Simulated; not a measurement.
# The cost of calculations on C6H4O2Se

C6H4O2Se (SMILES O=Cc1cc(=O)cc[se]1) has 13 atoms, and is taken here as neutral and with spin multiplicity 1. A run at the CCSD(T)/def2-SVP level (164 basis functions) finished in 98 s, on 4 threads of an Arm Neoverse V1.

Neighbour distances: C–Se 1.86 to 1.87 Å, C–O 1.20 to 1.22 Å, C–C 1.35 to 1.48 Å, C–H 1.09 to 1.12 Å. Single points, computed with an electronic-structure code. Each one ran with 4 threads of an Arm Neoverse V1.
- MP2 (def2-TZVPP, 352 functions; 17 frozen orbitals): 18 s; energy −2780.86281 hartree, correlation energy −1.65482 hartree
- CCSD(T) (def2-SVP, 164 functions; 17 frozen orbitals): 98 s; energy −2779.91779 hartree, correlation energy −1.44701 hartree

No cost ratio is given, since the runs differ in settings.

Another geometry was used too. Neighbour distances: C–Se 1.86 to 1.88 Å, C–O 1.20 to 1.22 Å, C–C 1.34 to 1.47 Å, C–H 1.08 to 1.10 Å. Single point, computed with an electronic-structure code. Settings: def2-SVP (164 functions); no search from other starts. r²SCAN-D4 took 3.0 s on 4 threads of an Arm Neoverse V1. Result: energy −2782.22509 hartree.

The CCSD(T)/def2-SVP run was launched with `dft run input.yaml --threads 4 --pin off --max-ram 7830MiB --events-out events.jsonl --progress --plain --runs-dir runs`.

Times are wall-clock times, each measured once on a host shared with other jobs, which makes it rough. The program was a development build of December 2026, and later builds may differ in speed. Unless noted, its times include a search for a lower state from other starts. Results belong to these settings; their convergence is not shown here.
